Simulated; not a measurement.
What HF and r²SCAN cost for CuGaP2H5

CuGaP2H5 has 9 atoms, and is taken here with a charge of +1 and with spin multiplicity 1. A run at the r²SCAN-D4/def2-SVP level (124 basis functions) needed 3.9 s, on 2 threads of an Arm Neoverse V1. Every run below took under ten seconds.

Neighbour distances include: Cu–Ga 2.63 Å, Ga–P 2.39 to 2.49 Å, Cu–P 2.29 Å, Cu–H 1.47 Å. Single points, computed with an electronic-structure code. Each one ran with 2 threads of an Arm Neoverse V1.

Method     Basis                     Energy (hartree)  Wall time  Notes
r²SCAN-D4  def2-SVP (124 functions)  −4250.06430       3.9 s      no search from other starts
HF         STO-3G (59 functions)     −4197.69918       5.4 s

No ratio is drawn from the two times, since the runs differ in settings.

The r²SCAN-D4/def2-SVP run was launched with:
    dft run input.yaml --threads 2 --pin off --max-ram 4350MiB --events-out events.jsonl --progress --plain --runs-dir runs

Times are wall-clock times, each measured once on a shared host, where other jobs can slow it. The times of the program are those of a development build of December 2026. Unless noted, its times include a search for a lower state from other starts. The results hold for the settings shown, and need not be converged.
